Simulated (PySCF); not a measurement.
# What BLYP and PBE0 cost for C7H8

C7H8 (SMILES C#CC1CC2CC12) has 15 atoms, and is taken here as neutral and with spin multiplicity 1. An NMR calculation at the PBE0/pcSseg-1 level (159 basis functions) finished in 22 s in PySCF, on 1 thread of an Intel Xeon Platinum 8488C (Sapphire Rapids). Every run below took under a minute.

Neighbour distances: C–C 1.20 to 1.55 Å, C–H 1.05 to 1.09 Å. NMR calculations, run with PySCF 2.14.0 (with in-house routines). Settings: density fitting. Each one ran with 1 thread of an Intel Xeon Platinum 8488C (Sapphire Rapids).
- BLYP (def2-SVP, 138 functions; continuum solvent, acetonitrile): 11 s; mean C shielding 153.4 ppm, mean H shielding 30.25 ppm, HOMO–LUMO gap 6.50 eV
- PBE0 (pcSseg-1, 159 functions; also field gradients and fields on a grid): 22 s; mean C shielding 147.7 ppm, mean H shielding 30.05 ppm, HOMO–LUMO gap 8.71 eV

No cost ratio is given, since the runs differ in settings.

Times are wall-clock times, each measured once on a shared host, where other jobs can slow it. Results belong to these settings; their convergence is not shown here.
